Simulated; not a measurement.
# Timings for C8H16: BLYP, CCSD(T) and more

C8H16 (SMILES C=CCCCCCC) has 24 atoms, and is taken here as neutral and with spin multiplicity 1. A run at the CCSD(T)/def2-TZVPP level (472 basis functions) took 39 s, on one NVIDIA H100 GPU and 4 threads of an AMD EPYC 7R13 (Zen 3). Every run below took under a minute.

Neighbour distances: C–C 1.33 to 1.53 Å, C–H 1.08 to 1.10 Å. Single points, run with an electronic-structure code. Hardware for each run: one NVIDIA H100 GPU and 4 threads of an AMD EPYC 7R13 (Zen 3).

| Method | Basis | Energy (hartree) | Correlation energy (hartree) | HOMO–LUMO gap (eV) | Dipole (D) | Wall time | Notes |
| --- | --- | --- | --- | --- | --- | --- | --- |
| BLYP-D4 | def2-TZVPP (472 functions) | −314.43086 | – | 5.51 | – | 3.0 s |  |
| revPBE-D4 | def2-TZVPP (472 functions) | −314.54046 | – | 5.57 | – | 2.5 s |  |
| B97M-V | def2-TZVPP (472 functions) | −314.59718 | – | 6.04 | – | 5.5 s |  |
| r²SCAN-D4 | def2-TZVPP (472 functions) | −314.38568 | – | 5.99 | 0.49 | 3.9 s | also forces |
| CAM-B3LYP-D4 | def2-TZVPP (472 functions) | −314.41099 | – | 10.16 | – | 4.8 s |  |
| HSE06-D4 | def2-TZVPP (472 functions) | −314.18404 | – | 6.91 | – | 2.5 s |  |
| PBE0-D4 | def2-TZVPP (472 functions) | −314.20554 | – | 7.70 | – | 4.1 s |  |
| PBE-QIDH | def2-TZVPP (472 functions) | −314.14979 | – | – | – | 4.5 s | 8 frozen orbitals |
| MP2 | def2-QZVPP (936 functions) | −313.83986 | −1.46589 | – | – | 13 s | 8 frozen orbitals |
| RPA@PBE | def2-TZVPP (472 functions) | −314.60952 | −2.32349 | – | – | 5.5 s | 8 frozen orbitals |
| CCSD(T) | def2-TZVPP (472 functions) | −313.88431 | −1.52492 | – | – | 39 s | 8 frozen orbitals |

No ratio to BLYP-D4/def2-TZVPP is drawn for the higher levels, because of different settings or a GPU on a shared host.

The CCSD(T)/def2-TZVPP run was launched with `dft run in.yaml --threads 4 --pin off --events-out ev --progress --plain --max-ram 46080MiB --backend cuda --devices 0, --max-vram 37GiB`.

Each time is the wall time of a single run on a host shared with other jobs, which makes it rough. Other jobs may have used the GPU too. The times of the program are those of a development build of December 2026. Unless noted, its times include a search for a lower state from other starts. The results hold for the settings shown, and need not be converged.
